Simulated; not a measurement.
The cost of calculations on C2H2AlP

C2H2AlP (SMILES [CH2]1[C]2=[P][Al]12) has 6 atoms, and is taken here as neutral and with spin multiplicity 1. A run at the CCSD(T)/def2-TZVP level (148 basis functions) took 32 s, on 1 thread of an Arm Neoverse V1. Every run below took under a minute.

Neighbour distances include: Al–P 2.55 Å, C–P 1.62 Å, Al–C 2.23 to 2.27 Å, C–C 1.38 Å. Single points, run with an electronic-structure code. Hardware for each run: 1 thread of an Arm Neoverse V1.

Method   Basis                       Energy (hartree)  Correlation energy (hartree)  HOMO–LUMO gap (eV)  Dipole (D)  Wall time  Notes
PBE0     def2-TZVPD (178 functions)  −660.85402        –                             4.56                1.05        8.4 s      also forces
CCSD(T)  def2-TZVP (148 functions)   −660.11727        −0.58227                      –                   –           32 s       12 frozen orbitals

No ratio is drawn from the two times, since the runs differ in settings.

Another geometry was used too. Neighbour distances include: Al–P 2.55 Å, C–P 1.61 Å, Al–C 2.17 to 2.29 Å, C–C 1.39 Å. Single point, run with an electronic-structure code. Settings: def2-SVP (74 functions); no search from other starts. r²SCAN-D4 took 2.1 s on 1 thread of an Arm Neoverse V1. Result: energy −660.80390 hartree.

The CCSD(T)/def2-TZVP run was launched with:
    dft run input.yaml --threads 1 --pin off --max-ram 2610MiB --events-out events.jsonl --progress --plain --runs-dir runs

Each time is the wall time of a single run on a host shared with other jobs, which makes it rough. The times of the program are those of a development build of December 2026. Unless noted, its times include a search for a lower state from other starts. Results belong to these settings; their convergence is not shown here.
